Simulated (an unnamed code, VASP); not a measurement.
# KSnH3: PBEsol and r²SCAN

The system is a crystal of composition KSnH3. A relaxation of cell and atoms at the r²SCAN+rVV10 level (5 atoms, 8×8×8 k mesh) finished in 68 s in the unnamed code, on 2 threads of an Arm Neoverse V2.

Starting cell: 5 atoms, space group R3m, edges of 6.605 Å, angles of 32.6°, 14.90 Å³ per atom. Relaxation of cell and atoms, computed with the unnamed code. Settings: plane waves to 500 eV with PAW; an 8×8×8 k mesh; no spin polarisation. r²SCAN+rVV10 took 68 s on 2 threads of an Arm Neoverse V2. Result: relaxed volume 15.08 Å³/atom, no gap.

The cell is the same as at the start above. Single point with forces and stress, run with VASP 6.6.1. Settings: plane waves to 500 eV with PAW (H, K_sv, Sn_d); an 8×8×8 k mesh; no spin polarisation; PBEsol. Result: no gap, pressure 0.0 GPa, largest force 0.009 eV/Å.

The r²SCAN+rVV10 run was launched with `dft run input.yaml --threads 2 --pin off --max-ram 2211MiB --backend cpu --events-out ev --progress --plain --runs-dir out`.

Times are wall-clock times, each measured once on a shared host, where other jobs can slow it. The times of the unnamed code are those of a development build of December 2026. Results belong to these settings; their convergence is not shown here.
